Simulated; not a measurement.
GaH4: results and run times by method

GaH4 has 5 atoms, and is taken here as neutral and with spin multiplicity 4, which need not be its ground state. A run at the RPA@PBE/aug-cc-pVDZ level (72 basis functions) needed 8.0 s, on 1 thread of an AMD EPYC 7R13 (Zen 3). Every run below took under a minute.

Neighbour distances: Ga–H 1.64 Å. Single points, run with an electronic-structure code. Settings: aug-cc-pVDZ (72 functions); unrestricted. Each run used 1 thread of an AMD EPYC 7R13 (Zen 3).

Method   Energy (hartree)  Correlation energy (hartree)  Wall time  Notes
BLYP     −1926.96017       –                             6.5 s
PBE      −1926.60090       –                             6.0 s
r²SCAN   −1926.88761       –                             7.5 s
HF       −1925.20568       –                             4.5 s
B3LYP    −1926.95244       –                             2.5 s
PBE0     −1926.63580       –                             2.9 s
ωB97M-V  −1926.75222       –                             14 s
B2PLYP   −1926.45577       –                             12 s       14 frozen orbitals
RPA@PBE  −1925.39953       −0.22989                      8.0 s      14 frozen orbitals

No ratio to PBE is drawn for the higher levels, because of searches for a lower state.

The RPA@PBE run was launched with:
    dft run in.yaml --threads 1 --pin off --events-out ev --progress --plain --max-ram 4160MiB --backend cpu

Times are wall-clock times, each measured once on a shared host, where other jobs can slow it. The program was a development build of December 2026, and later builds may differ in speed. Unless noted, its times include a search for a lower state from other starts. Results belong to these settings; their convergence is not shown here.
